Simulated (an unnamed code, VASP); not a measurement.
# Timings for MgC2N2S2: PBE and HSE06

The system is a crystal of composition MgC2N2S2. A run at the HSE06 level (7 atoms, 3×3×2 k mesh) took 11 min in VASP, with 1 MPI rank on an AMD EPYC 7R13 (Zen 3).

Cell: 7 atoms, space group C2/m, edges of 3.859, 5.818 and 6.388 Å, angles of 75.1°, 90° and 109.4°, 18.59 Å³ per atom. Single point with forces, stress and fields on a grid, run with VASP 6.6.1. Settings: plane waves to 520 eV with PAW (C, Mg, N, S); a 3×3×2 k mesh; no spin polarisation. HSE06 took 11 min with 1 MPI rank on an AMD EPYC 7R13 (Zen 3). Result: gap 5.23 eV, pressure −5.6 GPa, largest force 2.358 eV/Å.

The forces show that the atoms are well away from equilibrium. The time of HSE06 includes a first step with PBE, which took 23 s.

Another cell: 7 atoms, space group C2/m, edges of 3.781, 5.694 and 6.232 Å, angles of 75.8°, 90° and 109.4°, 17.46 Å³ per atom. Single point with forces and stress, computed with the unnamed code. Settings: plane waves to 420 eV with PAW; a 5×5×3 k mesh; no spin polarisation. PBE result: gap 3.80 eV, pressure −1.0 GPa, largest force 1.887 eV/Å.

The forces show that the atoms are well away from equilibrium.

Each step of the HSE06 run was launched with `mpirun -np 1 vasp_std > vasp.out`.

Times are wall-clock times, each measured once on a shared host, where other jobs can slow it. The unnamed code was a development build of December 2026. Gaps are read on the k mesh, which can miss the band edges. The results hold for the settings shown, and need not be converged.
